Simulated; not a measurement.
GdNiAs: results and run times by method

The system is a crystal of composition GdNiAs. A run at the PBE0 level (3 atoms, 6×6×4 k mesh) needed 94 s, on 4 threads of an Arm Neoverse V1, building on an earlier run. Every run below took under ten minutes.

Cell: 3 atoms, space group P-6m2, edges of 4.036, 4.036 and 3.964 Å, angles of 90°, 90° and 120°, 18.64 Å³ per atom. Single points with forces, stress and populations, run with an electronic-structure code. Settings: plane waves to 420 eV with PAW.

Method  k mesh  Gap (eV)  Pressure (GPa)  Net moment (μB)  Wall time  Hardware                    Notes
PBE+U   8×8×8   none      4.8             –                11 s       4 threads, Arm Neoverse V2  U = 5 eV on Gd; no spin polarisation
HF      6×6×4   none      20.3            7.00             4.9 min    4 threads, Arm Neoverse V1  spin-polarised; started from an earlier run; also DOS and fields on a grid
PBE0    6×6×4   none      0.0             7.12             94 s       4 threads, Arm Neoverse V1  spin-polarised; started from an earlier run; also DOS

No ratio to PBE+U is drawn for PBE0, since the runs differ in hardware and settings.

The starting cell is the same as above. Relaxations at fixed volume, run with an electronic-structure code. Further output: populations. Settings: a 6×6×6 k mesh; spin-polarised; started from an earlier run. Each run used 4 threads of an Arm Neoverse V2.

Method               Basis        Gap (eV)  Net moment (μB)  Wall time  Notes
PBE                  PAW, 420 eV  none      7.10             12 s
r²SCAN-D3(BJ)-ATM+U  PAW, 500 eV  none      7.46             25 s       U = 4 eV on Gd

No cost ratio is given, since the runs differ in settings.

The PBE0 run was launched with:
    dft run input.yaml --threads 4 --pin off --max-ram 6144MiB --backend cpu --events-out ev --progress --plain --runs-dir out

Times are wall-clock times, each measured once on a host shared with other jobs, which makes it rough. The program was a development build of December 2026, and later builds may differ in speed. With spin, its times can include a search for a lower state. Results belong to these settings; their convergence is not shown here.
